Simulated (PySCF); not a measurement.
# How long does PBE0 take for C4H9ClO2Si?

C4H9ClO2Si (SMILES CC(Cl)[SiH]1OCCO1) has 17 atoms, and is taken here as neutral and with spin multiplicity 1. A TDDFT calculation at the PBE0/def2-SVPD level (249 basis functions) needed 48 s in PySCF, on 1 thread of an Arm Neoverse V1. Every run below took under five minutes.

Neighbour distances include: C–Cl 1.79 Å, Si–O 1.63 to 1.64 Å, Si–C 1.90 Å, C–O 1.40 Å. TDDFT calculations with polarisability, computed with PySCF 2.14.0 (with in-house routines). Settings: def2-SVPD (249 functions); density fitting. Each one ran with 1 thread of an Arm Neoverse V1.

| Method | Lowest singlet excitation (eV) | HOMO–LUMO gap (eV) | Wall time | Notes |
| --- | --- | --- | --- | --- |
| OLYP | 5.83 | 5.76 | 60 s | 3 singlets and 2 triplets; Tamm–Dancoff |
| PBE0 | 6.73 | 8.12 | 48 s | 6 singlets and 2 triplets |

No cost ratio is given, since the runs differ in settings.

Times are wall-clock times, each measured once on a host shared with other jobs, which makes it rough. The results hold for the settings shown, and need not be converged.
